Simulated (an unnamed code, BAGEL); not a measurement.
# What HF and r²SCAN cost for C3HFO

C3HFO (SMILES O=c1cc1F) has 6 atoms, and is taken here as neutral and with spin multiplicity 3, which need not be its ground state. A run at the r²SCAN-D4/def2-SVP level (75 basis functions) finished in 1.6 s in the unnamed code, on 2 threads of an Intel Xeon 6975P-C (Granite Rapids). Every run below took under ten seconds.

Neighbour distances: C–F 1.32 Å, C–O 1.19 Å, C–C 1.34 to 1.45 Å, C–H 1.07 Å. Single point, run with the unnamed code. Settings: def2-SVP (75 functions); unrestricted; no search from other starts. r²SCAN-D4 took 1.6 s on 2 threads of an Intel Xeon 6975P-C (Granite Rapids). Result: energy −289.35524 hartree.

Neighbour distances: C–F 1.32 Å, C–O 1.19 Å, C–C 1.34 to 1.45 Å, C–H 1.07 Å. Single point, computed with BAGEL 1.2.2. Settings: cc-pVDZ (75 functions); unrestricted; density fitting with qzvpp-jkfit. HF took 2.9 s on 1 thread of an Arm Neoverse V2. Result: energy −288.24216 hartree, dipole 1.18 D.

The r²SCAN-D4/def2-SVP run was launched with `dft run input.yaml --threads 2 --pin off --max-ram 4350MiB --events-out events.jsonl --progress --plain --runs-dir runs`.

Times are wall-clock times, each measured once on a host shared with other jobs, which makes it rough. The unnamed code was a development build of December 2026, and later builds may differ in speed. The results hold for the settings shown, and need not be converged.
